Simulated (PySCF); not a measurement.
# C5H10Li: results and run times by method

C5H10Li has 16 atoms, and is taken here with a charge of +1 and with spin multiplicity 1. A run at the PBE0-D3(BJ)/def2-TZVP level (229 basis functions) needed 19 s in PySCF, on 1 thread of an Arm Neoverse N1.

Neighbour distances: C–C 1.36 to 1.50 Å, Li–C 2.24 to 2.32 Å, C–H 1.10 Å. Single points, run with PySCF 2.14.0 (with in-house routines). Settings: def2-TZVP (229 functions); density fitting. Each run used 1 thread of an Arm Neoverse N1.

| Method | Energy (hartree) | HOMO–LUMO gap (eV) | Wall time |
| --- | --- | --- | --- |
| PBE-D3(BJ) | −203.64271 | 4.77 | 43 s |
| B97-2 | −203.87339 | 6.35 | 20 s |
| PBE0-D3(BJ) | −203.68111 | 6.61 | 19 s |

At the same numerical settings on the same kind of machine, PBE0-D3(BJ) took about 0.44 times as long as PBE-D3(BJ). A ratio under one can come from fewer iterations or a quieter host.

Times are wall-clock times, each measured once on a shared host, where other jobs can slow it. The results hold for the settings shown, and need not be converged.
